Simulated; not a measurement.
# Timings for Si2N2O: PBE, CCSD(T) and more

Si2N2O has 5 atoms, and is taken here as neutral and with spin multiplicity 3, which need not be its ground state. A run at the CCSD(T)/def2-TZVPP level (177 basis functions) finished in 1.8 min, on 4 threads of an Arm Neoverse V2, building on an earlier run. Every run below took under five minutes.

Neighbour distances: Si–Si 2.59 Å, Si–O 1.71 Å, Si–N 1.95 Å, N–N 1.21 Å. Single points, computed with an electronic-structure code. Settings: unrestricted; no search from other starts; started from an earlier run. Hardware for each run: 4 threads of an Arm Neoverse V2.

| Method | Basis | Energy (hartree) | Correlation energy (hartree) | Wall time | Notes |
| --- | --- | --- | --- | --- | --- |
| BLYP-D4 | def2-TZVP (167 functions) | −763.78147 | – | 2.2 s |  |
| PBE-D4 | def2-TZVP (167 functions) | −763.30118 | – | 2.2 s |  |
| r²SCAN-D4 | def2-TZVP (167 functions) | −763.62937 | – | 4.9 s |  |
| PBE0-D4 | def2-TZVP (167 functions) | −763.32858 | – | 3.2 s |  |
| ωB97M-V | def2-TZVP (167 functions) | −763.69722 | – | 9.0 s |  |
| MP2 | def2-TZVP (167 functions) | −762.45713 | −0.75913 | 2.6 s | 13 frozen orbitals |
| CCSD(T) | def2-TZVPP (177 functions) | −762.53596 | −0.83759 | 1.8 min | 13 frozen orbitals |

No ratio to PBE-D4/def2-TZVP is drawn for the higher levels, because of different settings or a start from an earlier run. ⟨S²⟩ of the unrestricted determinant reaches 2.16, against 2.00 for a pure spin state.

The CCSD(T)/def2-TZVPP run was launched with `dft run in.yaml --threads 4 --pin off --events-out ev --progress --plain --max-ram 4787MiB`.

Each time is the wall time of a single run on a host shared with other jobs, which makes it rough. The times of the program are those of a development build of December 2026. Results belong to these settings; their convergence is not shown here.
